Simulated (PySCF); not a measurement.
# C4H8BN: results and run times by method

C4H8BN (SMILES C#CCCBN) has 14 atoms, and is taken here as neutral and with spin multiplicity 1. An NMR calculation at the B3LYP/pcSseg-1 level (142 basis functions) finished in 9.9 s in PySCF, on 1 thread of an Arm Neoverse V2. Every run below took under a minute.

Neighbour distances include: C–C 1.21 to 1.53 Å, B–N 1.39 Å, B–C 1.58 Å, N–H 1.01 Å. NMR calculations, run with PySCF 2.14.0 (with in-house routines). Settings: pcSseg-1 (142 functions); density fitting. Hardware for each run: 1 thread of an Arm Neoverse V2.
- KT3: 15 s; mean C shielding 135.6 ppm, mean H shielding 28.73 ppm, HOMO–LUMO gap 5.75 eV
- PBE: 15 s; mean C shielding 129.1 ppm, mean H shielding 28.56 ppm, HOMO–LUMO gap 5.70 eV
- B3LYP: 9.9 s; mean C shielding 128.4 ppm, mean H shielding 28.84 ppm, HOMO–LUMO gap 7.47 eV
- B97-2: 9.8 s; mean C shielding 134.0 ppm, mean H shielding 28.83 ppm, HOMO–LUMO gap 7.68 eV
- PBE0: 10 s; mean C shielding 133.2 ppm, mean H shielding 28.68 ppm, HOMO–LUMO gap 7.94 eV

At the same numerical settings on the same kind of machine, PBE0 took about 0.65 times as long as PBE. A ratio under one can come from fewer iterations or a quieter host.

Each time is the wall time of a single run on a host shared with other jobs, which makes it rough. Results belong to these settings; their convergence is not shown here.
